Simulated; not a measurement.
# How long does r²SCAN take for SnSi2H2ClF?

SnSi2H2ClF (SMILES F[SiH][Si].[Cl][SnH]) has 7 atoms, and is taken here as neutral and with spin multiplicity 3, which need not be its ground state. A run at the r²SCAN-D4/def2-SVP level (104 basis functions) took 4.8 s, on 2 threads of an Intel Xeon Platinum 8259CL (Cascade Lake). Every run below took under ten seconds.

Neighbour distances include: Sn–Cl 2.39 Å, Si–Si 2.20 Å, Si–F 1.76 Å, Sn–H 1.95 Å. No bond of normal length joins SnHCl and Si2HF, which come within 2.61 Å. Single points, computed with an electronic-structure code. Settings: unrestricted. Each one ran with 2 threads of an Intel Xeon Platinum 8259CL (Cascade Lake).

| Method | Basis | Energy (hartree) | Wall time | Notes |
| --- | --- | --- | --- | --- |
| r²SCAN-D4 | def2-SVP (104 functions) | −1354.04653 | 4.8 s | no search from other starts; core potential |
| HF | STO-3G (61 functions) | −7088.16751 | 9.0 s |  |

No cost ratio is given, since the runs differ in settings.

The r²SCAN-D4/def2-SVP run was launched with `dft run input.yaml --threads 2 --pin off --max-ram 4350MiB --events-out events.jsonl --progress --plain --runs-dir runs`.

Each time is the wall time of a single run on a shared host, where other jobs can slow it. The program was a development build of December 2026, and later builds may differ in speed. Unless noted, its times include a search for a lower state from other starts. Results belong to these settings; their convergence is not shown here.
